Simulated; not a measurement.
# FeBr3 at 3 levels of theory: results, times and hardware

FeBr3 has 4 atoms, and is taken here with a charge of −1 and with spin multiplicity 5, which need not be its ground state. A run at the PBE0-D4/def2-TZVPD level (219 basis functions) finished in 44 s, on 4 threads of an Arm Neoverse N1. Every run below took under a minute.

Neighbour distances: Fe–Br 2.28 Å. Single points, computed with an electronic-structure code. Settings: def2-TZVPD (219 functions); unrestricted; no search from other starts. Each run used 4 threads of an Arm Neoverse N1.

| Method | Energy (hartree) | Wall time | Notes |
| --- | --- | --- | --- |
| PBE-D4 | −8985.09077 | 13 s | started from an earlier run |
| r²SCAN-D4 | −8986.43011 | 37 s | started from an earlier run |
| PBE0-D4 | −8985.37254 | 44 s |  |

No ratio to PBE-D4 is drawn for r²SCAN-D4 or PBE0-D4, because of different settings or a start from an earlier run.

The PBE0-D4 run was launched with `dft run in.yaml --threads 4 --pin off --events-out ev --progress --plain --max-ram 4787MiB`.

Each time is the wall time of a single run on a shared host, where other jobs can slow it. The program was a development build of December 2026, and later builds may differ in speed. Results belong to these settings; their convergence is not shown here.
